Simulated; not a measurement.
# The cost of calculations on Be2I2

Be2I2 has 4 atoms, and is taken here as neutral and with spin multiplicity 3, which need not be its ground state. A run at the PBE0-D4/def2-TZVP level (138 basis functions) needed 5.5 s, on 4 threads of an Arm Neoverse N1. Every run below took under ten seconds.

Neighbour distances: Be–I 2.11 to 2.39 Å. Single points, run with an electronic-structure code. Settings: def2-TZVP (138 functions); unrestricted; no search from other starts; core potential. Hardware for each run: 4 threads of an Arm Neoverse N1.
- PBE-D4 (started from an earlier run): 3.3 s; energy −624.80901 hartree
- r²SCAN-D4 (started from an earlier run): 8.0 s; energy −625.11119 hartree
- PBE0-D4: 5.5 s; energy −624.87092 hartree

No ratio to PBE-D4 is drawn for r²SCAN-D4 or PBE0-D4, because of different settings or a start from an earlier run.

The PBE0-D4 run was launched with `dft run in.yaml --threads 4 --pin off --events-out ev --progress --plain --max-ram 3916MiB`.

Each time is the wall time of a single run on a shared host, where other jobs can slow it. The times of the program are those of a development build of December 2026. Results belong to these settings; their convergence is not shown here.
